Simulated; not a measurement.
# The cost of calculations on GeSiH2F2

GeSiH2F2 (SMILES F[SiH](F)[GeH]) has 6 atoms, and is taken here as neutral and with spin multiplicity 1. A run at the CCSD(T)/def2-TZVP level (159 basis functions) finished in 38 s, on 2 threads of an Intel Xeon Platinum 8488C (Sapphire Rapids). Every run below took under a minute.

Neighbour distances: Ge–Si 2.45 Å, Si–F 1.63 Å, Ge–H 1.59 Å, Si–H 1.49 Å. Single points, run with an electronic-structure code. Each one ran with 2 threads of an Intel Xeon Platinum 8488C (Sapphire Rapids).

| Method | Basis | Energy (hartree) | Correlation energy (hartree) | HOMO–LUMO gap (eV) | Dipole (D) | Wall time | Notes |
| --- | --- | --- | --- | --- | --- | --- | --- |
| PBE0 | def2-TZVPD (195 functions) | −2566.99496 | – | 3.37 | 2.21 | 5.1 s | also forces |
| CCSD(T) | def2-TZVP (159 functions) | −2565.41904 | −0.88356 | – | – | 38 s | 16 frozen orbitals |

No ratio is drawn from the two times, since the runs differ in settings.

Another geometry was used too. Neighbour distances: Ge–Si 2.39 Å, Si–F 1.62 Å, Ge–H 1.61 Å, Si–H 1.46 Å. Single point, computed with an electronic-structure code. Settings: def2-SVP (88 functions); no search from other starts. r²SCAN-D4 took 1.0 s on 2 threads of an Intel Xeon Platinum 8488C (Sapphire Rapids). Result: energy −2566.81774 hartree, HOMO–LUMO gap 1.90 eV.

The CCSD(T)/def2-TZVP run was launched with `dft run input.yaml --threads 2 --pin off --max-ram 4350MiB --events-out events.jsonl --progress --plain --runs-dir runs`.

Each time is the wall time of a single run on a host shared with other jobs, which makes it rough. The program was a development build of December 2026, and later builds may differ in speed. Unless noted, its times include a search for a lower state from other starts. Results belong to these settings; their convergence is not shown here.
